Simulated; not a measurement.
Timings for SnGeSiH2O: HF and r²SCAN

SnGeSiH2O (SMILES [H+].[O]1[Si]2=[Ge]1[SnH-]2) has 6 atoms, and is taken here as neutral and with spin multiplicity 1. A run at the r²SCAN-D4/def2-SVP level (100 basis functions) took 7.5 s, on 1 thread of an Arm Neoverse N1. Every run below took under ten seconds.

Neighbour distances include: Sn–Ge 2.84 Å, Sn–Si 2.90 Å, Ge–Si 2.64 Å, Ge–O 1.92 Å. No bond of normal length joins SnGeSiHO and H, which come within 2.13 Å. Single points, run with an electronic-structure code. Hardware for each run: 1 thread of an Arm Neoverse N1.

Method     Basis                     Energy (hartree)  HOMO–LUMO gap (eV)  Wall time  Notes
r²SCAN-D4  def2-SVP (100 functions)  −2656.80089       1.87                7.5 s      no search from other starts; core potential
HF         STO-3G (61 functions)     −8375.50503       –                   2.3 s

No ratio is drawn from the two times, since the runs differ in settings.

The r²SCAN-D4/def2-SVP run was launched with:
    dft run input.yaml --threads 1 --pin off --max-ram 2610MiB --events-out events.jsonl --progress --plain --runs-dir runs

Times are wall-clock times, each measured once on a host shared with other jobs, which makes it rough. The program was a development build of December 2026, and later builds may differ in speed. Unless noted, its times include a search for a lower state from other starts. The results hold for the settings shown, and need not be converged.
